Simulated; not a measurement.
# CH4AlClSi: results and run times by method

CH4AlClSi has 8 atoms, and is taken here as neutral and with spin multiplicity 1. A run at the r²SCAN-D4/def2-SVP level (88 basis functions) finished in 6.0 s, on 1 thread of an AMD EPYC (Zen 3). Every run below took under ten seconds.

Neighbour distances include: Si–Cl 2.17 Å, Al–Cl 2.29 Å, Al–Si 2.79 Å, Si–C 1.76 Å. Single points, computed with an electronic-structure code. Each one ran with 1 thread of an AMD EPYC (Zen 3).

| Method | Basis | Energy (hartree) | Wall time | Notes |
| --- | --- | --- | --- | --- |
| r²SCAN-D4 | def2-SVP (88 functions) | −1032.15261 | 6.0 s | no search from other starts |
| HF | STO-3G (36 functions) | −1018.86533 | 1.2 s |  |

No ratio is drawn from the two times, since the runs differ in settings.

The r²SCAN-D4/def2-SVP run was launched with `dft run input.yaml --threads 1 --pin off --max-ram 2610MiB --events-out events.jsonl --progress --plain --runs-dir runs`.

Times are wall-clock times, each measured once on a host shared with other jobs, which makes it rough. The program was a development build of December 2026, and later builds may differ in speed. Unless noted, its times include a search for a lower state from other starts. The results hold for the settings shown, and need not be converged.
